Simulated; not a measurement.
# What r²SCAN and CCSD(T) cost for GeSiNH7S

GeSiNH7S (SMILES N[SiH](S)[GeH3]) has 11 atoms, and is taken here as neutral and with spin multiplicity 1. A run at the CCSD(T)/def2-SVP level (117 basis functions) finished in 8.1 s, on 2 threads of an Intel Xeon 6975P-C (Granite Rapids). Every run below took under ten seconds.

Neighbour distances include: Ge–Si 2.38 Å, Si–S 2.16 Å, Si–N 1.72 Å, Ge–H 1.54 Å. Single points, run with an electronic-structure code. Each run used 2 threads of an Intel Xeon 6975P-C (Granite Rapids).
- PBE0 (def2-TZVPD, 243 functions; also forces): 6.6 s; energy −2823.16623 hartree, HOMO–LUMO gap 6.76 eV, dipole 1.74 D
- MP2 (def2-TZVPP, 261 functions; 20 frozen orbitals): 5.1 s; energy −2821.24674 hartree, correlation energy −0.78265 hartree
- CCSD(T) (def2-SVP, 117 functions; 20 frozen orbitals): 8.1 s; energy −2820.59145 hartree, correlation energy −0.70694 hartree

No ratio to PBE0/def2-TZVPD is drawn for MP2/def2-TZVPP or CCSD(T)/def2-SVP, since the runs differ in settings.

Another geometry was used too. Neighbour distances include: Ge–Si 2.32 Å, Si–S 2.15 Å, Si–N 1.72 Å, Ge–H 1.49 to 1.50 Å. Single point, run with an electronic-structure code. Settings: def2-SVP (117 functions); no search from other starts. r²SCAN-D4 took 1.2 s on 2 threads of an Intel Xeon 6975P-C (Granite Rapids). Result: energy −2823.08453 hartree, HOMO–LUMO gap 5.71 eV.

The CCSD(T)/def2-SVP run was launched with `dft run input.yaml --threads 2 --pin off --max-ram 5220MiB --events-out events.jsonl --progress --plain --runs-dir runs`.

Each time is the wall time of a single run on a host shared with other jobs, which makes it rough. The program was a development build of December 2026, and later builds may differ in speed. Unless noted, its times include a search for a lower state from other starts. Results belong to these settings; their convergence is not shown here.
